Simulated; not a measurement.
# How long does r²SCAN take for Cs2Ga2Sn?

The system is a crystal of composition Cs2Ga2Sn. A run at the r²SCAN level (5 atoms, 12×12×4 k mesh) took 43 s, on 1 thread of an AMD EPYC 9R45 (Zen 5). Every run below took under five minutes.

Cell: 5 atoms, space group P3m1, edges of 4.693, 4.693 and 12.196 Å, angles of 90°, 90° and 120°, 46.52 Å³ per atom. Single points with forces and stress, run with an electronic-structure code. Settings: a 12×12×4 k mesh; no spin polarisation. Hardware for each run: 1 thread of an AMD EPYC 9R45 (Zen 5).

| Method | Basis | Gap (eV) | Pressure (GPa) | Largest force (eV/Å) | Wall time | Notes |
| --- | --- | --- | --- | --- | --- | --- |
| PBE | PAW, 420 eV | none | 0.0 | 0.003 | 1.8 min | also bands on a path, DOS, Bader charges, populations and fields on a grid |
| r²SCAN | PAW, 500 eV | none | −0.6 | 0.098 | 43 s |  |

No ratio is drawn from the two times, since the runs differ in settings.

The r²SCAN run was launched with `dft run input.yaml --threads 1 --pin off --max-ram 2560MiB --backend cpu --events-out ev --progress --plain --runs-dir out`.

Each time is the wall time of a single run on a host shared with other jobs, which makes it rough. The times of the program are those of a development build of December 2026. Results belong to these settings; their convergence is not shown here.
